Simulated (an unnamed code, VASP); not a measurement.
# Timings for TiGe2N4: PBEsol and r²SCAN

The system is a crystal of composition TiGe2N4. A relaxation of cell and atoms at the r²SCAN+rVV10 level (7 atoms, 6×6×6 k mesh) needed 50 min in VASP, with 1 MPI rank on an AMD EPYC (Zen 5).

Starting cell: 7 atoms, space group P-42m, edges of 4.295, 4.295 and 4.655 Å, angles of 90°, 12.27 Å³ per atom. Relaxation of cell and atoms, run with VASP 6.6.1. Settings: plane waves to 660 eV with PAW (Ge_d, N, Ti_sv); a 6×6×6 k mesh; no spin polarisation. r²SCAN+rVV10 took 50 min with 1 MPI rank on an AMD EPYC (Zen 5). Result: relaxed volume 12.24 Å³/atom, gap 1.76 eV.

The time of r²SCAN+rVV10 includes a first relaxation with PBE, which took 16 min.

Starting cell: 7 atoms, space group P-42m, edges of 4.337, 4.337 and 4.474 Å, angles of 90°, 12.02 Å³ per atom. Relaxation of cell and atoms, computed with the unnamed code. Settings: plane waves to 420 eV with PAW; a 6×6×6 k mesh; no spin polarisation. PBEsol result: relaxed volume 12.27 Å³/atom, gap 1.32 eV.

Each step of the r²SCAN+rVV10 run was launched with `mpirun -np 1 vasp_std > vasp.out`.

Each time is the wall time of a single run on a shared host, where other jobs can slow it. Gaps are read on the k mesh, which can miss the band edges. Results belong to these settings; their convergence is not shown here.
